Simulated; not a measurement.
# How long does PBE0 take for C20H12Se5?

C20H12Se5 (SMILES c1c[se]c(-c2ccc(-c3ccc(-c4ccc(-c5ccc[se]5)[se]4)[se]3)[se]2)c1) has 37 atoms, and is taken here as neutral and with spin multiplicity 3, which need not be its ground state. A run at the PBE0-D4/def2-TZVP level (932 basis functions) needed 16 s, on one NVIDIA H100 GPU and 2 threads of an AMD EPYC 7R13 (Zen 3). Every run below took under a minute.

Neighbour distances: C–Se 1.87 to 1.90 Å, C–C 1.38 to 1.44 Å, C–H 1.10 Å. Single points, computed with an electronic-structure code. Settings: def2-TZVP (932 functions); unrestricted; no search from other starts; density fitting. Hardware for each run: one NVIDIA H100 GPU and 2 threads of an AMD EPYC 7R13 (Zen 3).
- PBE-D4 (started from an earlier run): 9.5 s; energy −12774.61416 hartree
- PBE0-D4: 16 s; energy −12775.01423 hartree

No cost ratio is given, since the runs differ in settings.

The PBE0-D4 run was launched with `dft run in.yaml --threads 2 --pin off --events-out ev --progress --plain --max-ram 22528MiB --backend cuda --devices 0, --max-vram 18GiB`.

Each time is the wall time of a single run on a host shared with other jobs, which makes it rough. Other jobs may have used the GPU too. The program was a development build of December 2026, and later builds may differ in speed. Results belong to these settings; their convergence is not shown here.
